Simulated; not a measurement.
# CH2BGa at 2 levels of theory: results, times and hardware

CH2BGa (SMILES B=[CH][Ga]) has 5 atoms, and is taken here as neutral and with spin multiplicity 3, which need not be its ground state. A run at the PBE0/def2-TZVPD level (146 basis functions) needed 5.4 s, on 2 threads of an Arm Neoverse V1. Every run below took under ten seconds.

Neighbour distances: Ga–C 2.05 Å, B–C 1.35 Å, C–H 1.08 Å, B–H 1.18 Å. Single point, run with an electronic-structure code. Settings: def2-TZVPD (146 functions); unrestricted. PBE0 took 5.4 s on 2 threads of an Arm Neoverse V1. Result: energy −1988.54851 hartree.

Another geometry was used too. Neighbour distances: Ga–C 2.11 Å, B–C 1.37 Å, C–H 1.09 Å, B–H 1.15 Å. Single point, computed with an electronic-structure code. Settings: def2-SVP (70 functions); unrestricted; no search from other starts. r²SCAN-D4 took 1.9 s on 2 threads of an Arm Neoverse V1. Result: energy −1988.50516 hartree.

The PBE0/def2-TZVPD run was launched with `dft run input.yaml --threads 2 --pin off --max-ram 4350MiB --events-out events.jsonl --progress --plain --runs-dir runs`.

Times are wall-clock times, each measured once on a shared host, where other jobs can slow it. The times of the program are those of a development build of December 2026. Unless noted, its times include a search for a lower state from other starts. Results belong to these settings; their convergence is not shown here.
